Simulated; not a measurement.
C2H5B3: results and run times by method

C2H5B3 has 10 atoms, and is taken here with a charge of −1 and with spin multiplicity 2. A run at the PBE0-D4/def2-TZVPD level (230 basis functions) finished in 1.8 min, on 2 threads of an Arm Neoverse N1, building on an earlier run. Every run below took under five minutes.

Neighbour distances: B–C 1.55 Å, B–B 1.84 Å, C–H 1.08 Å, B–H 1.20 Å. Single points, run with an electronic-structure code. Settings: def2-TZVPD (230 functions); unrestricted; no search from other starts; started from an earlier run. Hardware for each run: 2 threads of an Arm Neoverse N1.

Method   Energy (hartree)  Wall time
PBE-D4   −153.56762        64 s
PBE0-D4  −153.59443        1.8 min

No cost ratio is given, because of a start from an earlier run. The highest filled level lies above zero in at least one run, where the extra charge is then held only by the finite basis.

The PBE0-D4 run was launched with:
    dft run in.yaml --threads 2 --pin off --events-out ev --progress --plain --max-ram 4352MiB

Each time is the wall time of a single run on a shared host, where other jobs can slow it. The program was a development build of December 2026, and later builds may differ in speed. The results hold for the settings shown, and need not be converged.
